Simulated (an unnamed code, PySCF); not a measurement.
# C3H7NOSi at 8 levels of theory: results, times and hardware

C3H7NOSi (SMILES CCO[SiH2]C#N) has 13 atoms, and is taken here as neutral and with spin multiplicity 1. A run at the CCSD(T)/def2-SVP level (123 basis functions) finished in the unnamed code, on 2 threads of an Intel Xeon at 2.7 GHz.

Neighbour distances include: Si–O 1.65 Å, Si–C 1.87 Å, C–O 1.42 Å, C–N 1.16 Å. NMR calculations, computed with PySCF 2.14.0 (with in-house routines). Settings: pcSseg-1 (144 functions); density fitting. Hardware for each run: 1 thread of an Arm Neoverse V2.

| Method | Mean C shielding (ppm) | Mean H shielding (ppm) | HOMO–LUMO gap (eV) | Wall time |
| --- | --- | --- | --- | --- |
| KT3 | 117.5 | 28.28 | 5.57 | 15 s |
| PBE | 111.4 | 28.06 | 5.36 | 16 s |
| B3LYP | 110.0 | 28.36 | 7.45 | 11 s |
| LC-ωPBE | 118.2 | 28.36 | 13.00 | 21 s |
| PBE0 | 115.1 | 28.23 | 7.87 | 11 s |

With matching settings and hardware, PBE0 took about 0.67 times as long as PBE. A ratio under one can come from fewer iterations or a quieter host.

Another geometry was used too. Neighbour distances include: Si–O 1.65 Å, Si–C 1.87 Å, C–O 1.43 Å, C–N 1.17 Å. Single points, run with the unnamed code. Hardware for each run: 2 threads of an Intel Xeon at 2.7 GHz.

| Method | Basis | Energy (hartree) | Correlation energy (hartree) | Notes |
| --- | --- | --- | --- | --- |
| MP2 | def2-TZVPP (295 functions) | −537.11765 | −1.03977 | 10 frozen orbitals |
| CCSD(T) | def2-SVP (123 functions) | −536.60338 | −0.92290 | 10 frozen orbitals |

Another geometry was used too. Neighbour distances include: Si–O 1.61 Å, Si–C 1.88 Å, C–O 1.40 Å, C–N 1.15 Å. Single point, run with the unnamed code. Settings: def2-SVP (123 functions); no search from other starts; r²SCAN-D4 on 2 threads of an Intel Xeon at 2.7 GHz. Result: energy −537.56558 hartree.

The CCSD(T)/def2-SVP run was launched with `dft run input.yaml --threads 2 --pin off --max-ram 4350MiB --events-out events.jsonl --progress --plain --runs-dir runs`.

Times are wall-clock times, each measured once on a shared host, where other jobs can slow it. The unnamed code was a development build of December 2026. The results hold for the settings shown, and need not be converged.
